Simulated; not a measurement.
# C2HOS at 6 levels of theory: results, times and hardware

C2HOS has 5 atoms, and is taken here with a charge of +1 and with spin multiplicity 1. A run at the CCSD(T)/def2-TZVPP level (149 basis functions) needed 22 s, on 2 threads of an Arm Neoverse V1. Every run below took under a minute.

Neighbour distances: S–O 1.43 Å, C–S 1.71 Å, C–C 1.33 Å, C–H 1.10 Å. Single points, computed with an electronic-structure code. Settings: def2-TZVPP (149 functions). Hardware for each run: 2 threads of an Arm Neoverse V1.

| Method | Energy (hartree) | Correlation energy (hartree) | HOMO–LUMO gap (eV) | Wall time | Notes |
| --- | --- | --- | --- | --- | --- |
| PBE-D4 | −549.44222 | – | – | 1.4 s |  |
| r²SCAN-D4 | −549.66451 | – | – | 2.8 s |  |
| B3LYP-D4 | −549.79395 | – | – | 1.9 s |  |
| PBE0-D4 | −549.45651 | – | 4.17 | 1.8 s |  |
| ωB97M-V | −549.70881 | – | – | 6.5 s |  |
| CCSD(T) | −549.00347 | −0.72817 | – | 22 s | 8 frozen orbitals |

At the same numerical settings on the same kind of machine, r²SCAN-D4 took about 2.0 times as long as PBE-D4, ωB97M-V about 4.8 times and CCSD(T) about 16 times.

The CCSD(T) run was launched with `dft run in.yaml --threads 2 --pin off --events-out ev --progress --plain --max-ram 4352MiB`.

Each time is the wall time of a single run on a shared host, where other jobs can slow it. The times of the program are those of a development build of December 2026. Unless noted, its times include a search for a lower state from other starts. Results belong to these settings; their convergence is not shown here.
